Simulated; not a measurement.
# SiPO at 12 levels of theory: results, times and hardware

SiPO has 3 atoms, and is taken here with a charge of +1 and with spin multiplicity 3, which need not be its ground state. A run at the CCSD(T)/def2-QZVPP level (197 basis functions) finished in 74 s, on 4 threads of an Arm Neoverse V2. Every run below took under five minutes.

Neighbour distances: Si–P 2.06 Å, Si–O 1.51 Å. Single points, computed with an electronic-structure code.

| Method | Basis | Energy (hartree) | Correlation energy (hartree) | Wall time | Hardware | Notes |
| --- | --- | --- | --- | --- | --- | --- |
| PBE | cc-pVDZ (50 functions) | −705.30042 | – | 1.4 s | 1 thread, Arm Neoverse V1 | unrestricted |
| B97M-V | cc-pVDZ (50 functions) | −705.48990 | – | 6.5 s | 1 thread, Arm Neoverse V1 | unrestricted |
| r²SCAN | cc-pVDZ (50 functions) | −705.58421 | – | 4.3 s | 1 thread, Arm Neoverse V1 | unrestricted; also forces |
| HF | cc-pVDZ (50 functions) | −704.17220 | – | 2.2 s | 1 thread, Arm Neoverse V1 | unrestricted |
| B3LYP | cc-pVDZ (50 functions) | −705.70329 | – | 1.9 s | 1 thread, Arm Neoverse V1 | unrestricted |
| HSE06 | cc-pVDZ (50 functions) | −705.32252 | – | 2.4 s | 1 thread, Arm Neoverse V1 | unrestricted |
| ωB97M-V | cc-pVDZ (50 functions) | −705.61743 | – | 9.5 s | 1 thread, Arm Neoverse V1 | unrestricted; also forces |
| B2PLYP | cc-pVDZ (50 functions) | −705.36588 | – | 2.9 s | 1 thread, Arm Neoverse V1 | 11 frozen orbitals; unrestricted |
| MP2 | cc-pVDZ (50 functions) | −704.53647 | −0.37031 | 4.8 s | 1 thread, Arm Neoverse V1 | no frozen orbitals; restricted open-shell; also forces |
| RPA@PBE | cc-pVDZ (50 functions) | −704.69766 | −0.57063 | 2.1 s | 1 thread, Arm Neoverse V1 | 11 frozen orbitals; unrestricted |
| CCSD(T) | def2-QZVPP (197 functions) | −704.74700 | −0.49575 | 74 s | 4 threads, Arm Neoverse V2 | 11 frozen orbitals; unrestricted |
| CCSDT(Q) | cc-pVDZ (50 functions) | −704.55740 | −0.38519 | 61 s | 1 thread, Arm Neoverse V1 | 11 frozen orbitals; unrestricted |

No ratio to PBE/cc-pVDZ is drawn for the higher levels, because of different hardware or settings or searches for a lower state.

The CCSD(T)/def2-QZVPP run was launched with `dft run in.yaml --threads 4 --pin off --events-out ev --progress --plain --max-ram 9574MiB`.

Times are wall-clock times, each measured once on a host shared with other jobs, which makes it rough. The times of the program are those of a development build of December 2026. Unless noted, its times include a search for a lower state from other starts. The results hold for the settings shown, and need not be converged.
